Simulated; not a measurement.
# How long does r²SCAN take for CH7FN2Si?

CH7FN2Si (SMILES NCN[SiH2]F) has 12 atoms, and is taken here as neutral and with spin multiplicity 1. A run at the r²SCAN-D4/def2-SVP level (109 basis functions) finished in 1.8 s, on 2 threads of an Arm Neoverse V1. Every run below took under ten seconds.

Neighbour distances include: Si–F 1.61 Å, Si–N 1.71 Å, C–N 1.44 to 1.45 Å, Si–H 1.45 to 1.46 Å. Single points, computed with an electronic-structure code. Each one ran with 2 threads of an Arm Neoverse V1.
- r²SCAN-D4 (def2-SVP, 109 functions; no search from other starts): 1.8 s; energy −540.78498 hartree
- HF (STO-3G, 36 functions): 0.16 s; energy −532.61821 hartree

No ratio is drawn from the two times, since the runs differ in settings.

The r²SCAN-D4/def2-SVP run was launched with `dft run input.yaml --threads 2 --pin off --max-ram 4350MiB --events-out events.jsonl --progress --plain --runs-dir runs`.

Times are wall-clock times, each measured once on a shared host, where other jobs can slow it. The program was a development build of December 2026, and later builds may differ in speed. Unless noted, its times include a search for a lower state from other starts. Results belong to these settings; their convergence is not shown here.
